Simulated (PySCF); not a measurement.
# Timings for C6H7FOS: LDA and PBE0

C6H7FOS (SMILES CS(=O)C1=C(C=CF)C1) has 16 atoms, and is taken here as neutral and with spin multiplicity 1. An NMR calculation at the PBE0/cc-pVDZ level (165 basis functions) finished in 20 s in PySCF, on 1 thread of an Arm Neoverse V2.

Neighbour distances include: S–O 1.46 Å, C–S 1.78 to 1.85 Å, C–F 1.34 Å, C–C 1.32 to 1.51 Å. NMR calculations, computed with PySCF 2.14.0 (with in-house routines). Settings: density fitting. Hardware for each run: 1 thread of an Arm Neoverse V2.

| Method | Basis | Mean C shielding (ppm) | Mean H shielding (ppm) | HOMO–LUMO gap (eV) | Wall time |
| --- | --- | --- | --- | --- | --- |
| LDA | ANO-RCC-VDZP (165 functions) | 89.8 | 27.69 | 2.67 | 1.8 min |
| PBE0 | cc-pVDZ (165 functions) | 103.5 | 28.40 | 4.65 | 20 s |

No cost ratio is given, since the runs differ in settings.

Each time is the wall time of a single run on a host shared with other jobs, which makes it rough. The results hold for the settings shown, and need not be converged.
